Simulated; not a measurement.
# How long does r²SCAN take for CuGe2?

The system is a crystal of composition CuGe2. A relaxation of cell and atoms at the r²SCAN level (6 atoms, 6×6×6 k mesh) finished in 12 min, on 1 thread of an Intel Xeon Platinum 8259CL (Cascade Lake).

Starting cell: 6 atoms, space group I4_1/amd, edges of 7.071 Å, angles of 145.6°, 145.6° and 49.5°, 18.74 Å³ per atom. Relaxation of cell and atoms, computed with an electronic-structure code. Settings: plane waves to 500 eV with PAW; a 6×6×6 k mesh; no spin polarisation. r²SCAN took 12 min on 1 thread of an Intel Xeon Platinum 8259CL (Cascade Lake). Result: relaxed volume 16.32 Å³/atom, no gap.

Starting cell: 6 atoms, space group I4_1/amd, edges of 7.008 Å, angles of 145.8°, 145.8° and 49.1°, 18.01 Å³ per atom. Relaxation of cell and atoms, computed with an electronic-structure code. Settings: plane waves to 420 eV with PAW; a 6×6×6 k mesh; no spin polarisation. PBEsol took 5.1 min on 1 thread of an Arm Neoverse V2. Result: relaxed volume 16.01 Å³/atom, no gap.

The r²SCAN run was launched with `dft run input.yaml --threads 1 --pin off --max-ram 2560MiB --backend cpu --events-out ev --progress --plain --runs-dir out`.

Each time is the wall time of a single run on a shared host, where other jobs can slow it. The program was a development build of December 2026, and later builds may differ in speed. The results hold for the settings shown, and need not be converged.
